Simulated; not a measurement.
CH5B2FO at 11 levels of theory: results, times and hardware

CH5B2FO (SMILES BB(F)OC) has 10 atoms, and is taken here as neutral and with spin multiplicity 1. A run at the CCSD(T)/def2-TZVPP level (225 basis functions) took 2.7 min, on 2 threads of an Arm Neoverse V1. Every run below took under five minutes.

Neighbour distances include: B–F 1.34 Å, C–O 1.41 Å, B–O 1.35 Å, B–B 1.70 Å. Single points, run with an electronic-structure code. Hardware for each run: 2 threads of an Arm Neoverse V1.

Method      Basis                       Energy (hartree)  Correlation energy (hartree)  HOMO–LUMO gap (eV)  Dipole (D)  Wall time  Notes
LDA         def2-TZVPP (225 functions)  −263.91044        –                             3.61                –           1.5 s
BLYP-D4     def2-TZVPP (225 functions)  −265.98997        –                             3.94                –           2.7 s
B97M-V      def2-TZVPP (225 functions)  −266.01021        –                             4.53                –           12 s
r²SCAN-D4   def2-TZVPP (225 functions)  −265.90658        –                             4.54                2.46        6.5 s      also forces
HSE06-D4    def2-TZVPP (225 functions)  −265.73585        –                             5.58                –           3.6 s
PBE0-D4     def2-TZVPP (225 functions)  −265.74987        –                             6.37                –           3.4 s
r²SCAN0-D4  def2-TZVPP (225 functions)  −265.87833        –                             6.80                –           6.0 s
PBE-QIDH    def2-TZVPP (225 functions)  −265.71095        –                             –                   –           7.0 s      5 frozen orbitals
MP2         def2-TZVPD (236 functions)  −265.46814        −0.83910                      –                   –           15 s       5 frozen orbitals; also forces
RPA@PBE     def2-TZVPP (225 functions)  −265.95482        −1.37990                      –                   –           8.0 s      5 frozen orbitals
CCSD(T)     def2-TZVPP (225 functions)  −265.54325        −0.91349                      –                   –           2.7 min    5 frozen orbitals

With matching settings and hardware, PBE-QIDH/def2-TZVPP took about 4.7 times as long as LDA/def2-TZVPP, RPA@PBE/def2-TZVPP about 5.3 times and CCSD(T)/def2-TZVPP about 110 times. No ratio to LDA/def2-TZVPP is drawn for r²SCAN-D4/def2-TZVPP or MP2/def2-TZVPD, since the runs differ in settings.

The CCSD(T)/def2-TZVPP run was launched with:
    dft run in.yaml --threads 2 --pin off --events-out ev --progress --plain --max-ram 4352MiB

Each time is the wall time of a single run on a shared host, where other jobs can slow it. The program was a development build of December 2026, and later builds may differ in speed. Unless noted, its times include a search for a lower state from other starts. The results hold for the settings shown, and need not be converged.
